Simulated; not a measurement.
# Timings for GaSiN2H7O: r²SCAN, CCSD(T) and more

GaSiN2H7O (SMILES N[SiH2][O][GaH][NH2]) has 12 atoms, and is taken here as neutral and with spin multiplicity 1. A run at the CCSD(T)/def2-SVP level (127 basis functions) needed 29 s, on 2 threads of an Arm Neoverse V2.

Neighbour distances include: Ga–O 1.79 Å, Ga–N 1.81 Å, Si–O 1.65 Å, Si–N 1.72 Å. Single points, computed with an electronic-structure code. Hardware for each run: 2 threads of an Arm Neoverse V2.

| Method | Basis | Energy (hartree) | Correlation energy (hartree) | Wall time | Notes |
| --- | --- | --- | --- | --- | --- |
| MP2 | def2-TZVPP (281 functions) | −2401.27401 | −1.02129 | 9.6 s | 17 frozen orbitals |
| CCSD(T) | def2-SVP (127 functions) | −2400.55616 | −0.89635 | 29 s | 17 frozen orbitals |

No ratio is drawn from the two times, since the runs differ in settings.

Another geometry was used too. Neighbour distances include: Ga–O 1.74 Å, Ga–N 1.83 Å, Si–O 1.64 Å, Si–N 1.72 Å. Single point, computed with an electronic-structure code. Settings: def2-SVP (127 functions); no search from other starts. r²SCAN-D4 took 2.8 s on 2 threads of an Arm Neoverse V2. Result: energy −2402.78230 hartree, HOMO–LUMO gap 5.45 eV.

The CCSD(T)/def2-SVP run was launched with `dft run input.yaml --threads 2 --pin off --max-ram 6090MiB --events-out events.jsonl --progress --plain --runs-dir runs`.

Each time is the wall time of a single run on a shared host, where other jobs can slow it. The program was a development build of December 2026, and later builds may differ in speed. Unless noted, its times include a search for a lower state from other starts. Results belong to these settings; their convergence is not shown here.
